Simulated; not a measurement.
The cost of calculations on Al32As32N

The system is a supercell of composition Al32As32N. A run at the HSE06 level (65 atoms, 1×1×1 shifted k mesh) took 2.6 min, on one NVIDIA H100 GPU and 4 threads of an AMD EPYC 7R13 (Zen 3). Every run below took under five minutes.

Cell: 65 atoms, edges of 11.348 Å, angles of 90°, 22.48 Å³ per atom. Single point with forces, populations and analysis of states, computed with an electronic-structure code. Settings: plane waves to 420 eV with PAW; a 1×1×1 shifted k mesh; spin-polarised; symmetry off. HSE06 took 2.6 min on one NVIDIA H100 GPU and 4 threads of an AMD EPYC 7R13 (Zen 3). Result: gap 0.19 eV, largest force 0.257 eV/Å, net moment 1.00 μB.

At one k point in this cell, the results of HSE06 may be off.

Starting cell: 65 atoms, edges of 11.348 Å, angles of 90°, 22.48 Å³ per atom. Its atoms' positions may differ from those above. Relaxation of the atoms, computed with an electronic-structure code. Further output: populations and fields on a grid. Settings: plane waves to 420 eV with PAW; a 1×1×1 shifted k mesh; spin-polarised; symmetry off. PBEsol took 26 s on one NVIDIA H100 GPU and 4 threads of an AMD EPYC 7R13 (Zen 3). Result: gap 0.17 eV, net moment 1.00 μB.

The HSE06 run was launched with:
    dft run in.yaml --threads 4 --pin off --max-ram 61750MiB --runs-dir r --events-out ev --progress --plain --backend cuda --devices 0, --max-vram 37GiB

Each time is the wall time of a single run on a shared host, where other jobs can slow it. Other jobs may have used the GPU too. The times of the program are those of a development build of December 2026. With spin, its times can include a search for a lower state. Gaps lie between the cell's highest filled and lowest empty level on the k mesh. Some runs may not have reached the lowest state. Results belong to these settings; their convergence is not shown here.
